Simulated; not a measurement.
# CH4FOSi at 13 levels of theory: results, times and hardware

CH4FOSi (SMILES C[SiH]([O])F) has 8 atoms, and is taken here as neutral and with spin multiplicity 2. A run at the CCSD(T)/def2-QZVPP level (361 basis functions) took 73 s, on one NVIDIA H100 GPU and 2 threads of an AMD EPYC 7R13 (Zen 3). Every run below took under five minutes.

Neighbour distances include: Si–F 1.59 Å, Si–O 1.65 Å, Si–C 1.85 Å, Si–H 1.48 Å. Single points, run with an electronic-structure code. Settings: unrestricted.

| Method | Basis | Energy (hartree) | Correlation energy (hartree) | Dipole (D) | Wall time | Hardware | Notes |
| --- | --- | --- | --- | --- | --- | --- | --- |
| BLYP-D4 | def2-TZVPP (191 functions) | −505.18910 | – | – | 5.5 s | 2 threads, AMD EPYC 7R13 (Zen 3) |  |
| revPBE-D4 | def2-TZVPP (191 functions) | −505.09887 | – | – | 6.0 s | 2 threads, AMD EPYC 7R13 (Zen 3) |  |
| B97M-V | def2-TZVPP (191 functions) | −505.08980 | – | – | 28 s | 2 threads, AMD EPYC 7R13 (Zen 3) |  |
| r²SCAN-D4 | def2-TZVPP (191 functions) | −505.09581 | – | 2.47 | 10 s | 2 threads, AMD EPYC 7R13 (Zen 3) | also forces |
| HSE06-D4 | def2-TZVPP (191 functions) | −504.85762 | – | – | 14 s | 2 threads, AMD EPYC 7R13 (Zen 3) |  |
| PBE0-D4 | def2-TZVPP (191 functions) | −504.87439 | – | – | 12 s | 2 threads, AMD EPYC 7R13 (Zen 3) |  |
| r²SCAN0-D4 | def2-TZVPP (191 functions) | −505.06542 | – | – | 21 s | 2 threads, AMD EPYC 7R13 (Zen 3) |  |
| PBE-QIDH | def2-TZVPP (191 functions) | −504.75826 | – | – | 14 s | 2 threads, AMD EPYC 7R13 (Zen 3) | 8 frozen orbitals |
| RPA@PBE | def2-TZVPP (191 functions) | −504.76423 | −1.22347 | – | 8.5 s | 2 threads, AMD EPYC 7R13 (Zen 3) | 8 frozen orbitals |
| CCSD(T) | def2-TZVPP (191 functions) | −504.40770 | −0.79086 | – | 12 s | 1 × NVIDIA H100 + 2 threads, AMD EPYC 7R13 (Zen 3) | 8 frozen orbitals |
| CCSD(T) | def2-QZVPP (361 functions) | −504.48695 | −0.85035 | – | 73 s | 1 × NVIDIA H100 + 2 threads, AMD EPYC 7R13 (Zen 3) | 8 frozen orbitals |

No ratio to BLYP-D4/def2-TZVPP is drawn for the higher levels, because of different hardware or settings or searches for a lower state.

Another geometry was used too. Neighbour distances include: Si–F 1.62 Å, Si–O 1.67 Å, Si–C 1.86 Å, Si–H 1.49 Å. Single points, computed with an electronic-structure code. Settings: def2-SVP (80 functions); unrestricted. Each run used 1 thread of an Intel Xeon Platinum 8259CL (Cascade Lake).

| Method | Energy (hartree) | Correlation energy (hartree) | Wall time | Notes |
| --- | --- | --- | --- | --- |
| PBE | −504.45420 | – | 4.8 s |  |
| HF | −503.23098 | – | 4.8 s |  |
| MP2 | −503.79335 | −0.56237 | 5.4 s | 8 frozen orbitals |

No ratio to PBE is drawn for MP2, because of searches for a lower state.

The CCSD(T)/def2-QZVPP run was launched with `dft run in.yaml --threads 2 --pin off --events-out ev --progress --plain --max-ram 32768MiB --backend cuda --devices 0, --max-vram 18GiB`.

Each time is the wall time of a single run on a host shared with other jobs, which makes it rough. Other jobs may have used the GPU too. The times of the program are those of a development build of December 2026. Unless noted, its times include a search for a lower state from other starts. Results belong to these settings; their convergence is not shown here.
